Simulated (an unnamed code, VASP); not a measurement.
# The cost of calculations on RhSbAs

The system is a crystal of composition RhSbAs. A relaxation of cell and atoms at the r²SCAN+rVV10 level (6 atoms, 6×6×4 k mesh) took 3.2 h in VASP, with 1 MPI rank on an AMD EPYC (Zen 5).

Starting cell: 6 atoms, space group Pmmn, edges of 3.540, 4.157 and 8.671 Å, angles of 90°, 21.27 Å³ per atom. Relaxation of cell and atoms, computed with VASP 6.6.1. Settings: plane waves to 550 eV with PAW (As, Rh_pv, Sb); a 6×6×4 k mesh; no spin polarisation. r²SCAN+rVV10 took 3.2 h with 1 MPI rank on an AMD EPYC (Zen 5). Result: relaxed volume 21.60 Å³/atom, no gap.

The time of r²SCAN+rVV10 includes a first relaxation with PBE, which took 28 min.

Starting cell: 6 atoms, space group Pmmn, edges of 3.441, 3.964 and 8.682 Å, angles of 90°, 19.74 Å³ per atom. Relaxation of cell and atoms, computed with the unnamed code. Settings: plane waves to 420 eV with PAW; a 6×6×4 k mesh; no spin polarisation; PBEsol. Result: relaxed volume 21.27 Å³/atom, no gap.

Each step of the r²SCAN+rVV10 run was launched with `mpirun -np 1 vasp_std > vasp.out`.

Each time is the wall time of a single run on a shared host, where other jobs can slow it. The results hold for the settings shown, and need not be converged.
